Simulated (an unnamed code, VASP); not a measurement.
What PBEsol and HSE06 cost for BaTiO3

The system is a periodic cell of composition BaTiO3. A run at the HSE06 level (40 atoms, 1×1×1 k mesh) needed 12 min in VASP, with 1 MPI rank on an AMD EPYC (Zen 5).

Cell: 40 atoms, space group Cm, edges of 7.965 Å, angles of 90°, 12.63 Å³ per atom. Single points with forces and stress, run with VASP 6.6.1. Settings: no spin polarisation.

Method  Basis                          k mesh         Gap (eV)  Pressure (GPa)  Largest force (eV/Å)  Wall time  Hardware                       Notes
PBEsol  PAW (Ba_sv, O, Ti_sv), 600 eV  1×1×1 shifted  2.67      1.8             0.149                 13 min     1 MPI rank, virtual AMD Turin  symmetry off
HSE06   PAW (Ba_sv, O, Ti_sv), 520 eV  1×1×1          3.24      4.5             1.898                 12 min     1 MPI rank, AMD EPYC (Zen 5)   PRECFOCK = Fast

No cost ratio is given, since the runs differ in hardware and settings. The time of HSE06 includes a first step with PBE, which took 2.1 min. A busy host probably lengthened the run of PBEsol.

The cell is the same as above. Single point with forces, populations, fields on a grid and analysis of states, computed with the unnamed code. Settings: plane waves to 420 eV with PAW; a 1×1×1 k mesh; no spin polarisation. HSE06 result: gap 3.26 eV, largest force 1.953 eV/Å.

The forces show that the atoms are well away from equilibrium.

Each step of the HSE06 (VASP) run was launched with:
    mpirun -np 1 vasp_gam > vasp.out

Each time is the wall time of a single run on a shared host, where other jobs can slow it. The unnamed code was a development build of December 2026. Gaps are read on the k mesh, which can miss the band edges. The 1×1×1 mesh is coarse, and a denser one would cost more. Results belong to these settings; their convergence is not shown here.
